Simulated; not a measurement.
# The cost of calculations on CH3BSi2

CH3BSi2 has 7 atoms, and is taken here as neutral and with spin multiplicity 1. A run at the CCSD(T)/def2-TZVPP level (188 basis functions) finished in 34 s, on 2 threads of an Arm Neoverse V1.

Neighbour distances include: Si–Si 2.46 Å, Si–C 1.73 to 1.97 Å, B–Si 2.04 Å, B–C 1.42 Å. Single points, computed with an electronic-structure code. Settings: def2-TZVPP (188 functions). Each one ran with 2 threads of an Arm Neoverse V1.

| Method | Energy (hartree) | Correlation energy (hartree) | HOMO–LUMO gap (eV) | Wall time | Notes |
| --- | --- | --- | --- | --- | --- |
| PBE-D4 | −643.31407 | – | – | 2.5 s |  |
| r²SCAN-D4 | −643.60303 | – | – | 4.8 s |  |
| B3LYP-D4 | −643.75008 | – | – | 2.9 s |  |
| PBE0-D4 | −643.37223 | – | 4.08 | 3.0 s |  |
| ωB97M-V | −643.62679 | – | – | 11 s |  |
| CCSD(T) | −642.63998 | −0.53786 | – | 34 s | 12 frozen orbitals |

With matching settings and hardware, r²SCAN-D4 took about 2.0 times as long as PBE-D4, ωB97M-V about 4.5 times and CCSD(T) about 14 times.

The CCSD(T) run was launched with `dft run in.yaml --threads 2 --pin off --events-out ev --progress --plain --max-ram 4352MiB`.

Times are wall-clock times, each measured once on a shared host, where other jobs can slow it. The program was a development build of December 2026, and later builds may differ in speed. Unless noted, its times include a search for a lower state from other starts. Results belong to these settings; their convergence is not shown here.
